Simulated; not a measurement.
What PBE and PBE0 cost for LaCl3

LaCl3 has 4 atoms, and is taken here with a charge of +1 and with spin multiplicity 2. A run at the PBE0-D4/def2-TZVP level (151 basis functions) took 10 s, on 4 threads of an Arm Neoverse V2, building on an earlier run.

Neighbour distances: La–Cl 2.60 Å. Single points, computed with an electronic-structure code. Settings: def2-TZVP (151 functions); unrestricted; no search from other starts; core potential; started from an earlier run. Hardware for each run: 4 threads of an Arm Neoverse V2.

Method     Energy (hartree)  Wall time
PBE-D4     −1411.57322       7.5 s
r²SCAN-D4  −1412.03508       20 s
PBE0-D4    −1411.64297       10 s

No ratio to PBE-D4 is drawn for r²SCAN-D4 or PBE0-D4, because of a start from an earlier run.

The PBE0-D4 run was launched with:
    dft run in.yaml --threads 4 --pin off --events-out ev --progress --plain --max-ram 3916MiB

Each time is the wall time of a single run on a host shared with other jobs, which makes it rough. The program was a development build of December 2026, and later builds may differ in speed. Results belong to these settings; their convergence is not shown here.
